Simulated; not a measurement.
# C5H3NOSe at 3 levels of theory: results, times and hardware

C5H3NOSe (SMILES N#Cc1[se]ccc1O) has 11 atoms, and is taken here as neutral and with spin multiplicity 1. A run at the CCSD(T)/def2-SVP level (145 basis functions) finished in 89 s, on 2 threads of an Intel Xeon at 2.5 GHz (Skylake/Cascade Lake).

Neighbour distances include: C–Se 1.84 to 1.87 Å, C–O 1.34 Å, C–N 1.16 Å, C–C 1.37 to 1.43 Å. Single points, computed with an electronic-structure code. Each run used 2 threads of an Intel Xeon at 2.5 GHz (Skylake/Cascade Lake).

| Method | Basis | Energy (hartree) | Correlation energy (hartree) | Wall time | Notes |
| --- | --- | --- | --- | --- | --- |
| MP2 | def2-TZVPP (307 functions) | −2721.79167 | −1.47003 | 29 s | 16 frozen orbitals |
| CCSD(T) | def2-SVP (145 functions) | −2720.93586 | −1.28336 | 89 s | 16 frozen orbitals |

No cost ratio is given, since the runs differ in settings.

Another geometry was used too. Neighbour distances include: C–Se 1.85 to 1.88 Å, C–O 1.35 Å, C–N 1.15 Å, C–C 1.36 to 1.42 Å. Single point, run with an electronic-structure code. Settings: def2-SVP (145 functions); no search from other starts. r²SCAN-D4 took 5.4 s on 2 threads of an Intel Xeon at 2.5 GHz (Skylake/Cascade Lake). Result: energy −2723.11419 hartree, HOMO–LUMO gap 3.68 eV.

The CCSD(T)/def2-SVP run was launched with `dft run input.yaml --threads 2 --pin off --max-ram 5220MiB --events-out events.jsonl --progress --plain --runs-dir runs`.

Times are wall-clock times, each measured once on a shared host, where other jobs can slow it. The times of the program are those of a development build of December 2026. Unless noted, its times include a search for a lower state from other starts. Results belong to these settings; their convergence is not shown here.
